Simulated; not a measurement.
The cost of calculations on Ga16As15N

The system is a supercell of composition Ga16As15N with a charge of +1 per cell. A run at the r²SCAN level (32 atoms, 1×1×1 shifted k mesh) needed 3.8 s, on one NVIDIA H100 GPU and 2 threads of an AMD EPYC 7R13 (Zen 3).

Cell: 32 atoms, edges of 9.812 Å, angles of 109.5°, 22.72 Å³ per atom. Single points with forces, computed with an electronic-structure code. Settings: a 1×1×1 shifted k mesh; spin-polarised; total moment held. Each run used one NVIDIA H100 GPU and 2 threads of an AMD EPYC 7R13 (Zen 3).

Method  Basis                         Gap (eV)  Largest force (eV/Å)  Net moment (μB)  Wall time
LDA     PAW (an earlier set), 420 eV  none      0.078                 1.00             2.5 s
PBE     PAW (an earlier set), 550 eV  0.01      0.006                 1.00             3.8 s
r²SCAN  PAW (an earlier set), 500 eV  0.02      0.075                 1.00             3.8 s

No ratio to PBE is drawn for r²SCAN, since the runs differ in settings.

Each time is the wall time of a single run on a shared host, where other jobs can slow it. Other jobs may have used the GPU too. The times of the program are those of a development build of December 2026. With spin, its times can include a search for a lower state. Gaps lie between the cell's highest filled and lowest empty level on the k mesh. The 1×1×1 mesh is coarse, and a denser one would cost more. The results hold for the settings shown, and need not be converged.
